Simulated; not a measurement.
# Timings for ZnSe: PBEsol and r²SCAN

The system is a crystal of composition ZnSe. A relaxation of cell and atoms at the r²SCAN+rVV10 level (4 atoms, 6×6×4 k mesh) needed 2.4 min, on 2 threads of an Intel Xeon at 2.5 GHz (Skylake/Cascade Lake). Every run below took under ten minutes.

Starting cell: 4 atoms, space group C2/m, edges of 4.906, 4.906 and 5.697 Å, angles of 90°, 90° and 47.7°, 25.36 Å³ per atom. Relaxation of cell and atoms, run with an electronic-structure code. Settings: plane waves to 500 eV with PAW; a 6×6×4 k mesh; no spin polarisation. r²SCAN+rVV10 took 2.4 min on 2 threads of an Intel Xeon at 2.5 GHz (Skylake/Cascade Lake). Result: relaxed volume 25.58 Å³/atom, gap 1.21 eV.

Starting cell: 4 atoms, space group C2/m, edges of 5.725, 5.725 and 4.701 Å, angles of 108.7°, 108.7° and 38.8°, 22.72 Å³ per atom. Relaxation of cell and atoms, computed with an electronic-structure code. Further output: fields on a grid. Settings: plane waves to 420 eV with PAW; a 6×6×6 k mesh; no spin polarisation. PBEsol took 6.2 min on 2 threads of an Intel Xeon at 2.5 GHz (Skylake/Cascade Lake). Result: relaxed volume 25.36 Å³/atom, gap 0.81 eV.

The r²SCAN+rVV10 run was launched with `dft run input.yaml --threads 2 --pin off --max-ram 2211MiB --backend cpu --events-out ev --progress --plain --runs-dir out`.

Each time is the wall time of a single run on a shared host, where other jobs can slow it. The times of the program are those of a development build of December 2026. Gaps are read on the k mesh, which can miss the band edges. The results hold for the settings shown, and need not be converged.
